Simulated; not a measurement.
# BSiOCl: results and run times by method

BSiOCl has 4 atoms, and is taken here as neutral and with spin multiplicity 1. A run at the CCSD(T)/def2-TZVPP level (146 basis functions) finished in 6.0 s, on 2 threads of an Arm Neoverse V2. Every run below took under ten seconds.

Neighbour distances: Si–O 1.51 Å, B–Cl 1.71 Å. No bond of normal length joins SiO and BCl, which come within 3.15 Å. Single points, run with an electronic-structure code. Settings: def2-TZVPP (146 functions). Each one ran with 2 threads of an Arm Neoverse V2.

| Method | Energy (hartree) | Correlation energy (hartree) | HOMO–LUMO gap (eV) | Wall time | Notes |
| --- | --- | --- | --- | --- | --- |
| PBE-D4 | −849.32152 | – | – | 0.95 s |  |
| r²SCAN-D4 | −849.65227 | – | – | 2.3 s |  |
| B3LYP-D4 | −849.81442 | – | – | 1.4 s |  |
| PBE0-D4 | −849.37510 | – | 4.75 | 1.4 s |  |
| ωB97M-V | −849.71510 | – | – | 4.0 s |  |
| CCSD(T) | −848.65121 | −0.65917 | – | 6.0 s | 12 frozen orbitals |

On like hardware and at like settings, ωB97M-V took about 1.8 times as long as r²SCAN-D4, and CCSD(T) about 2.7 times.

The CCSD(T) run was launched with `dft run in.yaml --threads 2 --pin off --events-out ev --progress --plain --max-ram 4352MiB`.

Each time is the wall time of a single run on a shared host, where other jobs can slow it. The program was a development build of December 2026, and later builds may differ in speed. Unless noted, its times include a search for a lower state from other starts. The results hold for the settings shown, and need not be converged.
